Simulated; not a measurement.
# GaSb3 at 2 levels of theory: results, times and hardware

The system is a crystal of composition GaSb3. A run at the r²SCAN level (4 atoms, 12×12×6 k mesh) needed 36 s, on 1 thread of an Intel Xeon 6975P-C (Granite Rapids). Every run below took under five minutes.

Cell: 4 atoms, space group P3m1, edges of 4.394, 4.394 and 7.495 Å, angles of 90°, 90° and 120°, 31.32 Å³ per atom. Single points with forces and stress, run with an electronic-structure code. Settings: a 12×12×6 k mesh; no spin polarisation. Hardware for each run: 1 thread of an Intel Xeon 6975P-C (Granite Rapids).

| Method | Basis | Gap (eV) | Pressure (GPa) | Largest force (eV/Å) | Wall time | Notes |
| --- | --- | --- | --- | --- | --- | --- |
| PBE | PAW, 420 eV | none | 0.0 | 0.003 | 2.0 min | also bands on a path, DOS, Bader charges, populations and fields on a grid |
| r²SCAN | PAW, 500 eV | none | −1.4 | 0.186 | 36 s |  |

No cost ratio is given, since the runs differ in settings.

The r²SCAN run was launched with `dft run input.yaml --threads 1 --pin off --max-ram 2560MiB --backend cpu --events-out ev --progress --plain --runs-dir out`.

Times are wall-clock times, each measured once on a shared host, where other jobs can slow it. The program was a development build of December 2026, and later builds may differ in speed. Results belong to these settings; their convergence is not shown here.
